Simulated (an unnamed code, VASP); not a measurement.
# The cost of calculations on Ni3Pb2Se2

The system is a crystal of composition Ni3Pb2Se2.

Cell: 14 atoms, space group R-3m, edges of 11.523, 5.761 and 5.761 Å, angles of 58.3°, 18.59 Å³ per atom. Single points with forces and stress, run with the unnamed code. Settings: a 3×5×5 k mesh; no spin polarisation.

| Method | Basis | Gap (eV) | Pressure (GPa) | Largest force (eV/Å) | Wall time | Hardware | Notes |
| --- | --- | --- | --- | --- | --- | --- | --- |
| PBE | PAW (an earlier set), 420 eV | none | 3.1 | 0.035 | 35 s | 2 threads, Intel Xeon Platinum 8375C (Ice Lake) |  |
| r²SCAN | PAW (an earlier set), 500 eV | none | 0.4 | 0.356 | 3.0 min | 2 threads, Intel Xeon Platinum 8259CL (Cascade Lake) | also fields on a grid |

No ratio is drawn from the two times, since the runs differ in hardware and settings.

Another cell: 7 atoms, space group R-3m, edges of 5.573, 5.573 and 5.716 Å, angles of 119.2°, 119.2° and 60°, 18.16 Å³ per atom. Single point with forces and stress, run with VASP 6.6.1. Settings: plane waves to 520 eV with PAW (Ni, Pb_d, Se); a 2×2×2 k mesh; no spin polarisation. HSE06 result: no gap, pressure 1.9 GPa, largest force 0.436 eV/Å.

HSE06 includes a first step with PBE.

Each step of the HSE06 run was launched with `mpirun -np 1 vasp_std > vasp.out`.

Each time is the wall time of a single run on a host shared with other jobs, which makes it rough. The unnamed code was a development build of December 2026, and later builds may differ in speed. The 2×2×2 mesh is coarse, and a denser one would cost more. The results hold for the settings shown, and need not be converged.
